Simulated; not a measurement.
# Timings for C2H8O3Si2: PBE, CCSD(T) and more

C2H8O3Si2 (SMILES C=C[SiH](O)[SiH](O)O) has 15 atoms, and is taken here as neutral and with spin multiplicity 1. A run at the CCSD(T)/def2-TZVPP level (351 basis functions) finished in 16 s, on one NVIDIA H100 GPU and 2 threads of an AMD EPYC 7R13 (Zen 3). Every run below took under a minute.

Neighbour distances include: Si–Si 2.35 Å, Si–O 1.64 to 1.66 Å, Si–C 1.86 Å, C–C 1.33 Å. Single points, run with an electronic-structure code. Each one ran with one NVIDIA H100 GPU and 2 threads of an AMD EPYC 7R13 (Zen 3).

| Method | Basis | Energy (hartree) | Correlation energy (hartree) | HOMO–LUMO gap (eV) | Dipole (D) | Wall time | Notes |
| --- | --- | --- | --- | --- | --- | --- | --- |
| PBE-D4 | def2-TZVPP (351 functions) | −885.32338 | – | 4.58 | 0.83 | 5.5 s | also forces |
| r²SCAN-D4 | def2-TZVPP (351 functions) | −885.75538 | – | 5.08 | 0.84 | 8.5 s | also forces |
| B3LYP-D4 | def2-TZVPP (351 functions) | −886.03213 | – | 6.36 | 0.84 | 6.5 s | also forces |
| PBE0-D4 | def2-TZVPP (351 functions) | −885.38949 | – | 6.75 | – | 8.0 s |  |
| ωB97X-V | def2-TZVPP (351 functions) | −885.77132 | – | 11.17 | – | 9.0 s |  |
| B2PLYP | def2-TZVPP (351 functions) | −885.50802 | – | – | – | 9.0 s | 15 frozen orbitals |
| MP2 | def2-QZVPP (665 functions) | −884.55215 | −1.37879 | – | – | 11 s | 15 frozen orbitals |
| CCSD(T) | def2-TZVPP (351 functions) | −884.51849 | −1.37820 | – | – | 16 s | 15 frozen orbitals |

No ratio to PBE-D4/def2-TZVPP is drawn for the higher levels, because of different settings or a GPU on a shared host.

The CCSD(T)/def2-TZVPP run was launched with `dft run in.yaml --threads 2 --pin off --events-out ev --progress --plain --max-ram 32768MiB --backend cuda --devices 0, --max-vram 18GiB`.

Each time is the wall time of a single run on a host shared with other jobs, which makes it rough. Other jobs may have used the GPU too. The program was a development build of December 2026, and later builds may differ in speed. Unless noted, its times include a search for a lower state from other starts. Results belong to these settings; their convergence is not shown here.
